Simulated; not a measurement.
# How long does MP2 take for TiAl6?

TiAl6 has 7 atoms, and is taken here with a charge of +1 and with spin multiplicity 2. A run at the MP2/def2-TZVP level (267 basis functions) finished in 21 s, on 4 threads of an Arm Neoverse V2, building on an earlier run. Every run below took under five minutes.

Neighbour distances: Ti–Al 2.56 to 2.75 Å, Al–Al 2.53 to 2.93 Å. Single points, run with an electronic-structure code. Settings: unrestricted; no search from other starts. Hardware for each run: 4 threads of an Arm Neoverse V2.

| Method | Basis | Energy (hartree) | Correlation energy (hartree) | Wall time | Notes |
| --- | --- | --- | --- | --- | --- |
| PBE-D4 | def2-TZVP (267 functions) | −2302.83951 | – | 23 s | started from an earlier run; also forces |
| B97M-V | def2-TZVP (267 functions) | −2303.25726 | – | 55 s | started from an earlier run |
| r²SCAN-D4 | def2-TZVP (267 functions) | −2303.63485 | – | 72 s | started from an earlier run |
| HF | STO-3G (72 functions) | −2273.42378 | – | 1.6 s |  |
| PBE0-D4 | def2-TZVP (267 functions) | −2302.94080 | – | 91 s | started from an earlier run |
| r²SCANh-D4 | def2-TZVP (267 functions) | −2303.60148 | – | 2.2 min | started from an earlier run |
| MP2 | def2-TZVP (267 functions) | −2300.30064 | −0.65662 | 21 s | 35 frozen orbitals; started from an earlier run |

No ratio to PBE-D4/def2-TZVP is drawn for the higher levels, since the runs differ in settings. ⟨S²⟩ of the unrestricted determinant reaches 4.42, against 0.75 for a pure spin state.

The MP2/def2-TZVP run was launched with `dft run in.yaml --threads 4 --pin off --events-out ev --progress --plain --max-ram 4787MiB`.

Times are wall-clock times, each measured once on a shared host, where other jobs can slow it. The program was a development build of December 2026, and later builds may differ in speed. The results hold for the settings shown, and need not be converged.
